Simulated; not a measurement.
# The cost of calculations on Ge3O2

Ge3O2 has 5 atoms, and is taken here as neutral and with spin multiplicity 5, which need not be its ground state. A run at the CCSD(T)/def2-SVP level (124 basis functions) took 61 s, on 4 threads of an Arm Neoverse V2, building on an earlier run. Every run below took under five minutes.

Neighbour distances: Ge–Ge 2.62 to 2.92 Å, Ge–O 1.86 Å. Single points, run with an electronic-structure code. Settings: unrestricted; no search from other starts. Each one ran with 4 threads of an Arm Neoverse V2.

| Method | Basis | Energy (hartree) | Correlation energy (hartree) | Wall time | Notes |
| --- | --- | --- | --- | --- | --- |
| PBE-D4 | def2-TZVP (206 functions) | −6380.41811 | – | 4.3 s | started from an earlier run |
| r²SCAN-D4 | def2-TZVP (206 functions) | −6381.39308 | – | 12 s | started from an earlier run |
| HF | STO-3G (64 functions) | −6302.82146 | – | 1.0 s |  |
| LC-ωPBE | def2-TZVP (206 functions) | −6380.52055 | – | 15 s | started from an earlier run |
| PBE0-D4 | def2-TZVP (206 functions) | −6380.54527 | – | 10 s | started from an earlier run |
| ωB97X-V | def2-TZVP (206 functions) | −6380.82803 | – | 31 s | started from an earlier run |
| MP2 | def2-TZVP (206 functions) | −6376.97918 | −1.13100 | 18 s | 29 frozen orbitals; started from an earlier run |
| CCSD(T) | def2-SVP (124 functions) | −6375.85789 | −1.00603 | 61 s | 29 frozen orbitals; started from an earlier run |

No ratio to PBE-D4/def2-TZVP is drawn for the higher levels, because of different settings or a start from an earlier run.

The CCSD(T)/def2-SVP run was launched with `dft run in.yaml --threads 4 --pin off --events-out ev --progress --plain --max-ram 4787MiB`.

Each time is the wall time of a single run on a host shared with other jobs, which makes it rough. The program was a development build of December 2026, and later builds may differ in speed. Results belong to these settings; their convergence is not shown here.
